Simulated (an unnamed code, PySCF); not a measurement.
# What CCSD(T) cost for C2H6F3GeN

C2H6F3GeN (SMILES FC(F)(F)C[NH][GeH3]) has 13 atoms, and is taken here as neutral and with spin multiplicity 1. A run at the CCSD(T)/def2-SVP level (146 basis functions) finished in 66 s in the unnamed code, on 2 threads of an Intel Xeon at 2.7 GHz.

Neighbour distances include: Ge–N 1.83 Å, C–F 1.34 to 1.35 Å, C–N 1.44 Å, C–C 1.52 Å. TDDFT calculations with polarisability, run with PySCF 2.14.0 (with in-house routines). Settings: density fitting. Each one ran with 1 thread of an Arm Neoverse V2.
- BLYP (def2-SVP, 146 functions; 3 singlets and 2 triplets; also fields on a grid): lowest singlet excitation 5.76 eV, HOMO–LUMO gap 5.58 eV
- PBE0 (def2-SVPD, 215 functions; 6 singlets and 2 triplets): lowest singlet excitation 6.17 eV, HOMO–LUMO gap 7.56 eV

Another geometry was used too. Neighbour distances include: Ge–N 1.84 Å, C–F 1.34 to 1.35 Å, C–N 1.44 Å, C–C 1.52 Å. Single points, computed with the unnamed code. Each run used 2 threads of an Intel Xeon at 2.7 GHz.
- MP2 (def2-TZVPP, 318 functions; 15 frozen orbitals): 19 s; energy −2509.10516 hartree, correlation energy −1.54414 hartree
- CCSD(T) (def2-SVP, 146 functions; 15 frozen orbitals): 66 s; energy −2508.06218 hartree, correlation energy −1.29195 hartree

No cost ratio is given, since the runs differ in settings.

Another geometry was used too. Neighbour distances include: Ge–N 1.81 Å, C–F 1.34 Å, C–N 1.43 Å, C–C 1.53 Å. Single point, computed with the unnamed code. Settings: def2-SVP (146 functions); no search from other starts. r²SCAN-D4 took 2.4 s on 2 threads of an Intel Xeon at 2.7 GHz. Result: energy −2510.31514 hartree.

The CCSD(T)/def2-SVP run was launched with `dft run input.yaml --threads 2 --pin off --max-ram 5220MiB --events-out events.jsonl --progress --plain --runs-dir runs`.

Times are wall-clock times, each measured once on a shared host, where other jobs can slow it. The unnamed code was a development build of December 2026, and later builds may differ in speed. Unless noted, its times include a search for a lower state from other starts. The results hold for the settings shown, and need not be converged.
